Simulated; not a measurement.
# How long does CCSD(T) take for Si3?

Si3 has 3 atoms, and is taken here as neutral and with spin multiplicity 5, which need not be its ground state. A run at the CCSD(T)/def2-TZVPP level (126 basis functions) needed 6.5 s, on 2 threads of an Arm Neoverse V2, building on an earlier run.

Neighbour distances: Si–Si 2.29 to 2.51 Å. Single points, computed with an electronic-structure code. Settings: unrestricted; no search from other starts; started from an earlier run. Hardware for each run: 2 threads of an Arm Neoverse V2.

| Method | Basis | Energy (hartree) | Correlation energy (hartree) | Wall time | Notes |
| --- | --- | --- | --- | --- | --- |
| PBE-D4 | def2-TZVP (111 functions) | −867.88528 | – | 2.3 s |  |
| revPBE-D4 | def2-TZVP (111 functions) | −868.15577 | – | 2.6 s |  |
| r²SCAN-D4 | def2-TZVP (111 functions) | −868.23344 | – | 4.6 s |  |
| HF | def2-TZVP (111 functions) | −866.64886 | – | 1.6 s |  |
| B3LYP-D4 | def2-TZVP (111 functions) | −868.36277 | – | 4.2 s |  |
| HSE06-D4 | def2-TZVP (111 functions) | −867.93367 | – | 4.3 s |  |
| r²SCAN0-D4 | def2-TZVP (111 functions) | −868.21783 | – | 9.0 s |  |
| B2PLYP | def2-TZVP (111 functions) | −867.93979 | – | 4.1 s | 15 frozen orbitals |
| MP2 | def2-TZVP (111 functions) | −866.89585 | −0.24697 | 1.1 s | 15 frozen orbitals |
| RPA@PBE | def2-TZVP (111 functions) | −867.10510 | −0.50085 | 2.2 s | 15 frozen orbitals |
| CCSD(T) | def2-TZVPP (126 functions) | −866.96211 | −0.31309 | 6.5 s | 15 frozen orbitals |

No ratio to PBE-D4/def2-TZVP is drawn for the higher levels, because of different settings or a start from an earlier run. ⟨S²⟩ of the unrestricted determinant reaches 6.44, against 6.00 for a pure spin state. The T1 diagnostic reaches 0.059, so coupled cluster is less dependable here than usual.

The CCSD(T)/def2-TZVPP run was launched with `dft run in.yaml --threads 2 --pin off --events-out ev --progress --plain --max-ram 4352MiB`.

Times are wall-clock times, each measured once on a host shared with other jobs, which makes it rough. The times of the program are those of a development build of December 2026. The results hold for the settings shown, and need not be converged.
